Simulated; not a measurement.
# How long does B3LYP take for C7H8?

C7H8 (SMILES Cc1ccccc1) has 15 atoms, and is taken here as neutral and with spin multiplicity 3, which need not be its ground state. A run at the B3LYP/6-31G* level (121 basis functions) finished in 70 s, on 1 thread of an Arm Neoverse V1. Every run below took under five minutes.

Neighbour distances: C–C 1.39 to 1.50 Å, C–H 1.08 to 1.09 Å. Single points, run with an electronic-structure code. Settings: unrestricted. Each run used 1 thread of an Arm Neoverse V1.
- HF (3-21G, 79 functions): 8.7 s; energy −268.10749 hartree
- B3LYP (6-31G*, 121 functions): 70 s; energy −271.40364 hartree

No cost ratio is given, since the runs differ in settings. ⟨S²⟩ of the unrestricted determinant reaches 2.35, against 2.00 for a pure spin state.

The B3LYP/6-31G* run was launched with `dft run in.yaml --threads 1 --pin off --max-ram 3480MiB --events-out events.jsonl --progress --plain --runs-dir runs`.

Times are wall-clock times, each measured once on a host shared with other jobs, which makes it rough. The times of the program are those of a development build of December 2026. Unless noted, its times include a search for a lower state from other starts. The results hold for the settings shown, and need not be converged.
